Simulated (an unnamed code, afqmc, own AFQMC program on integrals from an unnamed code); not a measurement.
The cost of calculations on YNH4O2

YNH4O2 has 8 atoms, and is taken here as neutral and with spin multiplicity 1.

Neighbour distances: Y–O 2.03 Å, Y–N 2.15 Å, O–H 0.96 Å, N–H 1.02 Å. Single points, computed with the unnamed code. Settings: core potential.

Method   Basis                       Energy (hartree)  Correlation energy (hartree)  Wall time  Hardware                                           Notes
PBE      def2-TZVP (157 functions)   −245.96718        –                             5.5 s      1 thread, AMD EPYC 7R13 (Zen 3)                    unrestricted
r²SCAN   def2-TZVP (157 functions)   −246.10164        –                             10 s       1 thread, AMD EPYC 7R13 (Zen 3)                    unrestricted
HF       def2-TZVP (157 functions)   −244.65171        –                             2.6 s      1 × NVIDIA H100 + 1 thread, AMD EPYC 7R13 (Zen 3)  unrestricted
B3LYP    def2-TZVP (157 functions)   −246.21057        –                             6.5 s      1 thread, AMD EPYC 7R13 (Zen 3)                    unrestricted
PBE0     def2-TZVP (157 functions)   −245.95021        –                             6.0 s      1 thread, AMD EPYC 7R13 (Zen 3)                    unrestricted
ωB97M-V  def2-TZVP (157 functions)   −246.04699        –                             20 s       1 thread, AMD EPYC 7R13 (Zen 3)                    unrestricted
B2PLYP   def2-TZVP (157 functions)   −245.91097        –                             12 s       1 thread, AMD EPYC 7R13 (Zen 3)                    7 frozen orbitals; unrestricted
CCSD(T)  def2-TZVPP (205 functions)  −245.48358        −0.82405                      1.8 s      1 × NVIDIA H100 + 1 thread, AMD EPYC 7R13 (Zen 3)  7 frozen orbitals
CCSD(T)  def2-QZVPP (372 functions)  −245.55415        −0.88063                      8.5 s      1 × NVIDIA H100 + 1 thread, AMD EPYC 7R13 (Zen 3)  7 frozen orbitals

No ratio to PBE/def2-TZVP is drawn for the higher levels, because of different hardware or settings or searches for a lower state.

The geometry is the same as above. Single point, computed with afqmc (an in-house AFQMC program). Settings: def2-TZVP (157 functions); 24 correlated electrons; integrals made beforehand. AFQMC/CISD (phaseless, with the CISD trial state; statistical error 0.26 millihartree) result: energy −245.46035 hartree.

The AFQMC/CISD/def2-TZVP run was launched with:
    afqmc ham --method phaseless --trial cisd --walkers 900 --populations 20 --least-time 60 --time-step 0.005 --steps-per-block 50 --equilibration-blocks 40 --max-blocks 4000 --target-error 0.0003 --factor-cut 1e-05 --seed 9899 --release-times 0.24,0.48,0.8,1.2 --release-step 0.04 --release-every 5 --taylor-order 6

Each time is the wall time of a single run on a host shared with other jobs, which makes it rough. Other jobs may have used the GPU too. The unnamed code was a development build of December 2026, and later builds may differ in speed. Unless noted, its times include a search for a lower state from other starts. The results hold for the settings shown, and need not be converged.
